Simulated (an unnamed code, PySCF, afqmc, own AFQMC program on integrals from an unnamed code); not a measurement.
SiNH4 at 17 levels of theory: results, times and hardware

SiNH4 has 6 atoms, and is taken here as neutral and with spin multiplicity 2. A run at the CCSD(T)/def2-QZVPP level (247 basis functions) needed 9.5 s in the unnamed code, on one NVIDIA H100 GPU and 1 thread of an AMD EPYC 7R13 (Zen 3).

Neighbour distances: Si–N 1.73 Å, Si–H 1.49 Å, N–H 1.01 Å. Single points, run with the unnamed code. Settings: unrestricted.

Method    Basis                       Energy (hartree)  Correlation energy (hartree)  Wall time  Hardware                                           Notes
LDA       cc-pVDZ (52 functions)      −344.95668        –                             0.75 s     1 thread, Arm Neoverse V1
PBE       cc-pVDZ (52 functions)      −346.38529        –                             1.3 s      1 thread, Arm Neoverse V1
r²SCAN    cc-pVDZ (52 functions)      −346.55226        –                             3.3 s      1 thread, Arm Neoverse V1
HF        cc-pVDZ (52 functions)      −345.68638        –                             0.36 s     1 thread, Arm Neoverse V1
B3LYP     cc-pVDZ (52 functions)      −346.63298        –                             1.7 s      1 thread, Arm Neoverse V1
PBE0      cc-pVDZ (52 functions)      −346.42217        –                             1.7 s      1 thread, Arm Neoverse V1
ωB97M-V   cc-pVDZ (52 functions)      −346.55220        –                             7.5 s      1 thread, Arm Neoverse V1
B2PLYP    cc-pVDZ (52 functions)      −346.42108        –                             1.8 s      1 thread, Arm Neoverse V1                          6 frozen orbitals
MP2       cc-pVDZ (52 functions)      −345.94805        −0.26167                      0.42 s     1 thread, Arm Neoverse V1                          6 frozen orbitals
RPA@PBE   cc-pVDZ (52 functions)      −346.12983        −0.46500                      2.2 s      1 thread, Arm Neoverse V1                          6 frozen orbitals
CCSD(T)   cc-pVDZ (52 functions)      −345.98602        −0.29963                      1.5 s      1 thread, Arm Neoverse V1                          6 frozen orbitals
CCSD(T)   def2-QZVPP (247 functions)  −346.12890        −0.38766                      9.5 s      1 × NVIDIA H100 + 1 thread, AMD EPYC 7R13 (Zen 3)  6 frozen orbitals
CCSDT(Q)  cc-pVDZ (52 functions)      −345.98735        −0.30097                      57 s       1 thread, Arm Neoverse V1                          6 frozen orbitals
CCSDTQ    6-31G (30 functions)        −345.78439        −0.18412                      67 s       1 × NVIDIA H100 + 1 thread, AMD EPYC 7R13 (Zen 3)  6 frozen orbitals

No ratio to PBE/cc-pVDZ is drawn for the higher levels, because of different hardware or settings or searches for a lower state. CCSDT(Q)/cc-pVDZ lies 1.33 millihartree below CCSD(T)/cc-pVDZ.

The geometry is the same as above. Single points, computed with afqmc (an in-house AFQMC program). Settings: unrestricted; 13 correlated electrons; integrals made beforehand.

Method    Basis                   Energy (hartree)  Hardware                                            Notes
AFQMC/HF  6-31G (30 functions)    −345.78444        1 thread, Arm Neoverse V1                           phaseless, with the HF trial state; statistical error 1.99 millihartree
AFQMC/HF  cc-pVDZ (52 functions)  −345.98854        1 × NVIDIA H100 + 2 threads, AMD EPYC 7R13 (Zen 3)  phaseless, with the HF trial state; statistical error 1.02 millihartree

Another geometry was used too. Neighbour distances: Si–N 1.72 Å, Si–H 1.49 Å, N–H 1.01 Å. Single points, run with the unnamed code. Settings: unrestricted. Each one ran with 1 thread of an Arm Neoverse V2.

Method   Basis                       Energy (hartree)  Wall time  Notes
PBE      aug-cc-pVDZ (86 functions)  −346.39819        6.6 s
full CI  STO-3G (18 functions)       −341.71902        4.8 s      6 frozen orbitals

No cost ratio is given, since the runs differ in settings.

The geometry is the same as just above. Single points, run with PySCF 2.14.0. Settings: STO-6G (18 functions); unrestricted. Each one ran with 1 thread of an Arm Neoverse V1.

Method   Energy (hartree)  Correlation energy (hartree)  Dipole (D)  Notes
PBE      −345.09928        –                             1.55
r²SCAN   −345.29231        –                             1.53
PBE0     −345.15125        –                             1.45
B2PLYP   −345.08939        –                             –           6 frozen orbitals
MP2      −344.51364        −0.07682                      –           6 frozen orbitals
CISD     −344.53715        −0.10034                      –           6 frozen orbitals
CCSD(T)  −344.54331        −0.10650                      –           6 frozen orbitals
CCSDT    −344.54374        −0.10692                      –           6 frozen orbitals

CCSDT lies 0.43 millihartree below CCSD(T).

The CCSD(T)/def2-QZVPP run was launched with:
    dft run in.yaml --threads 1 --pin off --events-out ev --progress --plain --max-ram 16896MiB --backend cuda --devices 0, --max-vram 18GiB

Times are wall-clock times, each measured once on a host shared with other jobs, which makes it rough. Other jobs may have used the GPU too. The unnamed code was a development build of December 2026, and later builds may differ in speed. Unless noted, its times include a search for a lower state from other starts. The results hold for the settings shown, and need not be converged.
